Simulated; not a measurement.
# How long does CCSD(T) take for C3H3BFNO?

C3H3BFNO (SMILES Bc1coc(F)n1) has 10 atoms, and is taken here as neutral and with spin multiplicity 1. A run at the CCSD(T)/def2-SVP level (113 basis functions) finished in 21 s, on 2 threads of an AMD EPYC 7R43 (Zen 3). Every run below took under a minute.

Neighbour distances include: C–F 1.30 Å, C–O 1.35 to 1.36 Å, C–N 1.27 to 1.42 Å, C–C 1.38 Å. Single points, run with an electronic-structure code. Each one ran with 2 threads of an AMD EPYC 7R43 (Zen 3).

| Method | Basis | Energy (hartree) | Correlation energy (hartree) | Wall time | Notes |
| --- | --- | --- | --- | --- | --- |
| MP2 | def2-TZVPP (259 functions) | −370.11903 | −1.22702 | 9.6 s | 7 frozen orbitals |
| CCSD(T) | def2-SVP (113 functions) | −369.50294 | −1.04778 | 21 s | 7 frozen orbitals |

No ratio is drawn from the two times, since the runs differ in settings.

Another geometry was used too. Neighbour distances include: C–F 1.31 Å, C–O 1.34 to 1.35 Å, C–N 1.27 to 1.39 Å, C–C 1.37 Å. Single point, run with an electronic-structure code. Settings: def2-SVP (113 functions); no search from other starts. r²SCAN-D4 took 2.4 s on 2 threads of an AMD EPYC 7R43 (Zen 3). Result: energy −370.27497 hartree, HOMO–LUMO gap 4.05 eV.

The CCSD(T)/def2-SVP run was launched with `dft run input.yaml --threads 2 --pin off --max-ram 5220MiB --events-out events.jsonl --progress --plain --runs-dir runs`.

Times are wall-clock times, each measured once on a host shared with other jobs, which makes it rough. The times of the program are those of a development build of December 2026. Unless noted, its times include a search for a lower state from other starts. The results hold for the settings shown, and need not be converged.
